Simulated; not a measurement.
# What r²SCAN and CCSD(T) cost for Si2H2Cl2

Si2H2Cl2 (SMILES Cl[SiH]=[SiH]Cl) has 6 atoms, and is taken here as neutral and with spin multiplicity 1. A run at the CCSD(T)/def2-TZVP level (160 basis functions) finished in 9.9 s, on 2 threads of an Intel Xeon 6975P-C (Granite Rapids). Every run below took under a minute.

Neighbour distances: Si–Cl 2.04 Å, Si–Si 2.23 Å, Si–H 1.47 Å. Single points, computed with an electronic-structure code. Each one ran with 2 threads of an Intel Xeon 6975P-C (Granite Rapids).

| Method | Basis | Energy (hartree) | HOMO–LUMO gap (eV) | Wall time | Notes |
| --- | --- | --- | --- | --- | --- |
| r²SCAN-D4 | def2-SVP (82 functions) | −1500.03629 | 2.29 | 0.74 s | no search from other starts |
| HF | STO-3G (38 functions) | −1481.55371 | – | 0.12 s |  |

No cost ratio is given, since the runs differ in settings.

Another geometry was used too. Neighbour distances: Si–Cl 2.08 Å, Si–Si 2.24 Å, Si–H 1.50 Å. Single point, run with an electronic-structure code. Settings: def2-TZVP (160 functions). CCSD(T) (20 frozen orbitals) took 9.9 s on 2 threads of an Intel Xeon 6975P-C (Granite Rapids). Result: energy −1498.78137 hartree, correlation energy −0.68493 hartree.

The CCSD(T)/def2-TZVP run was launched with `dft run input.yaml --threads 2 --pin off --max-ram 4350MiB --events-out events.jsonl --progress --plain --runs-dir runs`.

Each time is the wall time of a single run on a host shared with other jobs, which makes it rough. The program was a development build of December 2026, and later builds may differ in speed. Unless noted, its times include a search for a lower state from other starts. Results belong to these settings; their convergence is not shown here.
